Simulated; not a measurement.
# C2H6FNO: results and run times by method

C2H6FNO (SMILES CNC(O)F) has 11 atoms, and is taken here as neutral and with spin multiplicity 1. A run at the CCSD(T)/def2-TZVPP level (239 basis functions) needed 1.8 min, on 4 threads of an Arm Neoverse V2. Every run below took under five minutes.

Neighbour distances include: C–F 1.38 Å, C–O 1.38 Å, C–N 1.41 to 1.45 Å, O–H 0.96 Å. Single points, computed with an electronic-structure code. Each run used 4 threads of an Arm Neoverse V2.

| Method | Basis | Energy (hartree) | Correlation energy (hartree) | HOMO–LUMO gap (eV) | Dipole (D) | Wall time | Notes |
| --- | --- | --- | --- | --- | --- | --- | --- |
| PBE-D4 | def2-TZVPP (239 functions) | −309.43263 | – | 6.15 | 2.63 | 1.7 s | also forces |
| r²SCAN-D4 | def2-TZVPP (239 functions) | −309.61732 | – | 7.24 | 2.70 | 3.2 s | also forces |
| PBE0-D4 | def2-TZVPP (239 functions) | −309.44515 | – | 8.50 | – | 1.8 s |  |
| ωB97M-V | def2-TZVPP (239 functions) | −309.66422 | – | 12.31 | 2.74 | 7.0 s | also forces |
| ωB97X-V | def2-TZVPP (239 functions) | −309.67521 | – | 12.87 | – | 4.8 s |  |
| B2PLYP | def2-TZVPP (239 functions) | −309.55389 | – | – | – | 3.3 s | 5 frozen orbitals |
| MP2 | def2-QZVPP (465 functions) | −309.24818 | −1.12555 | – | – | 15 s | 5 frozen orbitals |
| CCSD(T) | def2-TZVPP (239 functions) | −309.21907 | −1.11056 | – | – | 1.8 min | 5 frozen orbitals |

With matching settings and hardware, r²SCAN-D4/def2-TZVPP took about 1.9 times as long as PBE-D4/def2-TZVPP, and ωB97M-V/def2-TZVPP about 4.1 times. No ratio to PBE-D4/def2-TZVPP is drawn for the other higher levels, since the runs differ in settings.

The CCSD(T)/def2-TZVPP run was launched with `dft run in.yaml --threads 4 --pin off --events-out ev --progress --plain --max-ram 10444MiB`.

Times are wall-clock times, each measured once on a shared host, where other jobs can slow it. The times of the program are those of a development build of December 2026. Unless noted, its times include a search for a lower state from other starts. Results belong to these settings; their convergence is not shown here.
